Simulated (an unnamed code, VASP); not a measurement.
# Ag6: results and run times by method

The system is a slab of composition Ag6. A run at the r²SCAN level (6 atoms, 10×10×1 k mesh) needed 29 s in the unnamed code, on 4 threads of an Arm Neoverse V2.

Cell: 6 atoms, edges of 2.930, 2.930 and 26.975 Å, angles of 90°, 90° and 120°. Single points with forces, run with the unnamed code. Settings: a 10×10×1 k mesh; no spin polarisation. Each one ran with 4 threads of an Arm Neoverse V2.
- PBE (plane waves to 420 eV with PAW): 3.2 s; no gap, largest force 0.049 eV/Å
- r²SCAN (plane waves to 500 eV with PAW; also DOS and fields on a grid): 29 s; no gap, largest force 0.132 eV/Å

No ratio is drawn from the two times, since the runs differ in settings.

Another structure of this composition, at the start: 6 atoms, edges of 2.902, 2.902 and 25.260 Å, angles of 90°. Relaxation of the atoms, run with VASP 6.6.1. Settings: plane waves to 520 eV with PAW (Ag); a 12×12×1 k mesh; no spin polarisation. r²SCAN result: no gap.

The r²SCAN (unnamed code) run was launched with `dft run input.yaml --threads 4 --pin off --max-ram 11264MiB --backend cpu --events-out ev --progress --plain --runs-dir out`.

Times are wall-clock times, each measured once on a shared host, where other jobs can slow it. The unnamed code was a development build of December 2026, and later builds may differ in speed. The results hold for the settings shown, and need not be converged.
